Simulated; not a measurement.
# How long does CCSD(T) take for MgGa?

MgGa has 2 atoms, and is taken here with a charge of +1 and with spin multiplicity 1. A run at the CCSD(T)/def2-QZVPP level (152 basis functions) finished in 8.5 s, on 1 thread of an Arm Neoverse V2.

No bond of normal length joins Ga and Mg, which come within 3.41 Å. Single points, run with an electronic-structure code. Settings: def2-QZVPP (152 functions). Each run used 1 thread of an Arm Neoverse V2.

| Method | Energy (hartree) | Correlation energy (hartree) | Wall time | Notes |
| --- | --- | --- | --- | --- |
| BLYP | −2124.84127 | – | 16 s | unrestricted |
| PBE | −2124.33152 | – | 11 s | unrestricted |
| B97M-V | −2124.32195 | – | 14 s | unrestricted |
| r²SCAN | −2124.68815 | – | 24 s | unrestricted |
| HF | −2122.69882 | – | 18 s | unrestricted |
| B3LYP | −2124.81828 | – | 8.0 s | unrestricted |
| PBE0 | −2124.37912 | – | 9.5 s | unrestricted |
| ωB97M-V | −2124.62571 | – | 22 s | unrestricted |
| B2PLYP | −2124.21527 | – | 20 s | 19 frozen orbitals; unrestricted |
| CCSD(T) | −2122.77505 | −0.07958 | 8.5 s | 19 frozen orbitals |

No ratio to PBE is drawn for the higher levels, because of different settings or searches for a lower state. ⟨S²⟩ of the unrestricted determinant reaches 0.43, against 0.00 for a pure spin state.

The CCSD(T) run was launched with `dft run in.yaml --threads 1 --pin off --events-out ev --progress --plain --max-ram 2393MiB`.

Each time is the wall time of a single run on a host shared with other jobs, which makes it rough. The program was a development build of December 2026, and later builds may differ in speed. Unless noted, its times include a search for a lower state from other starts. Results belong to these settings; their convergence is not shown here.
